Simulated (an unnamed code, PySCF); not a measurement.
# How long does CCSD(T) take for C5H4ClFS?

C5H4ClFS (SMILES FCc1ccsc1Cl) has 12 atoms, and is taken here as neutral and with spin multiplicity 1. A run at the CCSD(T)/def2-SVP level (140 basis functions) took 26 s in the unnamed code, on 4 threads of an Intel Xeon Platinum 8375C (Ice Lake).

Neighbour distances include: C–Cl 1.73 Å, C–S 1.73 to 1.74 Å, C–F 1.38 Å, C–C 1.37 to 1.50 Å. Single points, computed with the unnamed code. Each one ran with 4 threads of an Intel Xeon Platinum 8375C (Ice Lake).

| Method | Basis | Energy (hartree) | Correlation energy (hartree) | Wall time | Notes |
| --- | --- | --- | --- | --- | --- |
| MP2 | def2-TZVPP (326 functions) | −1149.65043 | −1.40900 | 15 s | 16 frozen orbitals |
| CCSD(T) | def2-SVP (140 functions) | −1148.80277 | −1.19885 | 26 s | 16 frozen orbitals |

No ratio is drawn from the two times, since the runs differ in settings.

Another geometry was used too. Neighbour distances include: C–Cl 1.71 Å, C–S 1.72 to 1.73 Å, C–F 1.37 Å, C–C 1.35 to 1.50 Å. NMR calculation with field gradients, run with PySCF 2.14.0 (with in-house routines). Settings: pcSseg-1 (170 functions); density fitting; PBE0. Result: mean C shielding 61.4 ppm, mean H shielding 25.21 ppm, HOMO–LUMO gap 6.13 eV.

Another geometry was used too. Neighbour distances include: C–Cl 1.71 Å, C–S 1.72 to 1.73 Å, C–F 1.37 Å, C–C 1.36 to 1.50 Å. Single point, computed with the unnamed code. Settings: def2-SVP (140 functions); no search from other starts. r²SCAN-D4 took 1.3 s on 4 threads of an Intel Xeon Platinum 8375C (Ice Lake). Result: energy −1150.45522 hartree.

The CCSD(T)/def2-SVP run was launched with `dft run input.yaml --threads 4 --pin off --max-ram 7830MiB --events-out events.jsonl --progress --plain --runs-dir runs`.

Each time is the wall time of a single run on a host shared with other jobs, which makes it rough. The times of the unnamed code are those of a development build of December 2026. Unless noted, its times include a search for a lower state from other starts. Results belong to these settings; their convergence is not shown here.
